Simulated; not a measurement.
# The cost of calculations on PdCd

The system is a crystal of composition PdCd. A run at the r²SCAN level (2 atoms, 14×14×12 k mesh) finished in 19 s, on 1 thread of an Intel Xeon Platinum 8259CL (Cascade Lake).

Cell: 2 atoms, space group P4/mmm, edges of 3.061, 3.061 and 3.725 Å, angles of 90°, 17.45 Å³ per atom. Single points with forces and stress, computed with an electronic-structure code. Settings: a 14×14×12 k mesh; no spin polarisation. Hardware for each run: 1 thread of an Intel Xeon Platinum 8259CL (Cascade Lake).

| Method | Basis | Gap (eV) | Pressure (GPa) | Wall time | Notes |
| --- | --- | --- | --- | --- | --- |
| PBE | PAW, 420 eV | none | 0.0 | 32 s | also bands on a path, DOS, Bader charges, populations and fields on a grid |
| r²SCAN | PAW, 500 eV | none | −3.8 | 19 s |  |

No ratio is drawn from the two times, since the runs differ in settings.

The r²SCAN run was launched with `dft run input.yaml --threads 1 --pin off --max-ram 2560MiB --backend cpu --events-out ev --progress --plain --runs-dir out`.

Each time is the wall time of a single run on a shared host, where other jobs can slow it. The program was a development build of December 2026, and later builds may differ in speed. Results belong to these settings; their convergence is not shown here.
